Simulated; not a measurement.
# The cost of calculations on HfH3O3Cl

HfH3O3Cl has 8 atoms, and is taken here as neutral and with spin multiplicity 1. A run at the CCSD(T)/def2-SVP level (107 basis functions) finished in 9.6 s, on 2 threads of an Intel Xeon 6975P-C (Granite Rapids).

Neighbour distances: Hf–Cl 2.73 Å, Hf–O 1.78 to 1.97 Å, Cl–H 1.30 Å, O–H 0.96 Å. Single points, computed with an electronic-structure code. Settings: core potential. Each one ran with 2 threads of an Intel Xeon 6975P-C (Granite Rapids).

| Method | Basis | Energy (hartree) | Correlation energy (hartree) | Wall time | Notes |
| --- | --- | --- | --- | --- | --- |
| MP2 | def2-TZVPP (233 functions) | −734.86637 | −1.26784 | 3.3 s | 8 frozen orbitals |
| CCSD(T) | def2-SVP (107 functions) | −734.12672 | −0.99450 | 9.6 s | 8 frozen orbitals |

No cost ratio is given, since the runs differ in settings.

The CCSD(T)/def2-SVP run was launched with `dft run input.yaml --threads 2 --pin off --max-ram 5220MiB --events-out events.jsonl --progress --plain --runs-dir runs`.

Each time is the wall time of a single run on a shared host, where other jobs can slow it. The program was a development build of December 2026, and later builds may differ in speed. Unless noted, its times include a search for a lower state from other starts. The results hold for the settings shown, and need not be converged.
